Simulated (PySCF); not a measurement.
# How long does PBE0 take for C4H10O2Si2?

C4H10O2Si2 (SMILES CC(C(=O)[SiH3])=C(O)[SiH3]) has 18 atoms, and is taken here as neutral and with spin multiplicity 1. An NMR calculation at the PBE0/pcSseg-1 level (200 basis functions) took 17 s in PySCF, on 1 thread of an AMD EPYC 9R45 (Zen 5). Every run below took under a minute.

Neighbour distances include: Si–C 1.89 to 1.93 Å, C–O 1.22 to 1.38 Å, C–C 1.35 to 1.50 Å, Si–H 1.46 to 1.47 Å. NMR calculations, computed with PySCF 2.14.0 (with in-house routines). Settings: pcSseg-1 (200 functions); density fitting. Each run used 1 thread of an AMD EPYC 9R45 (Zen 5).

| Method | Mean C shielding (ppm) | Mean H shielding (ppm) | HOMO–LUMO gap (eV) | Wall time |
| --- | --- | --- | --- | --- |
| PBE | 41.6 | 27.99 | 2.64 | 27 s |
| PBE0 | 43.9 | 28.14 | 4.96 | 17 s |

On like hardware and at like settings, PBE0 took about 0.63 times as long as PBE. A ratio under one can come from fewer iterations or a quieter host.

Times are wall-clock times, each measured once on a shared host, where other jobs can slow it. The results hold for the settings shown, and need not be converged.
